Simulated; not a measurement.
# The cost of calculations on CsNbWO6

The system is a crystal of composition CsNbWO6. A run at the HSE06 level (18 atoms, 4×4×4 k mesh) took 4.9 min, on one NVIDIA H100 GPU and 4 threads of an AMD EPYC 7R13 (Zen 3). Every run below took under ten minutes.

Cell: 18 atoms, space group Imma, edges of 7.356 Å, angles of 120.4°, 119.8° and 89.9°, 15.62 Å³ per atom. Single points with forces, stress and bands on a path, computed with an electronic-structure code. Settings: no spin polarisation. Each one ran with one NVIDIA H100 GPU and 4 threads of an AMD EPYC 7R13 (Zen 3).

| Method | Basis | k mesh | Gap (eV) | Pressure (GPa) | Largest force (eV/Å) | Wall time | Notes |
| --- | --- | --- | --- | --- | --- | --- | --- |
| PBE | PAW, 420 eV | 6×6×6 | 2.84 | 4.0 | 0.269 | 46 s |  |
| r²SCAN | PAW, 500 eV | 6×6×6 | 3.14 | 0.0 | 0.002 | 43 s | also fields on a grid |
| HSE06 | PAW, 420 eV | 4×4×4 | 4.14 | −1.9 | 0.197 | 4.9 min |  |
| PBE0 | PAW, 420 eV | 4×4×4 | 4.88 | −2.0 | 0.195 | 3.3 min |  |

No ratio to PBE is drawn for r²SCAN, HSE06 or PBE0, since the runs differ in settings.

Starting cell: 18 atoms, space group Imma, edges of 7.420 Å, angles of 120.4°, 119.8° and 89.9°, 16.03 Å³ per atom. Relaxation of cell and atoms, computed with an electronic-structure code. Further output: fields on a grid. Settings: plane waves to 500 eV with PAW; a 4×4×4 k mesh; no spin polarisation. r²SCAN took 63 s on one NVIDIA H100 GPU and 4 threads of an AMD EPYC 7R13 (Zen 3). Result: relaxed volume 15.62 Å³/atom, gap 3.19 eV.

Times are wall-clock times, each measured once on a host shared with other jobs, which makes it rough. Other jobs may have used the GPU too. The program was a development build of December 2026, and later builds may differ in speed. Gaps are read on the k mesh, which can miss the band edges. Results belong to these settings; their convergence is not shown here.
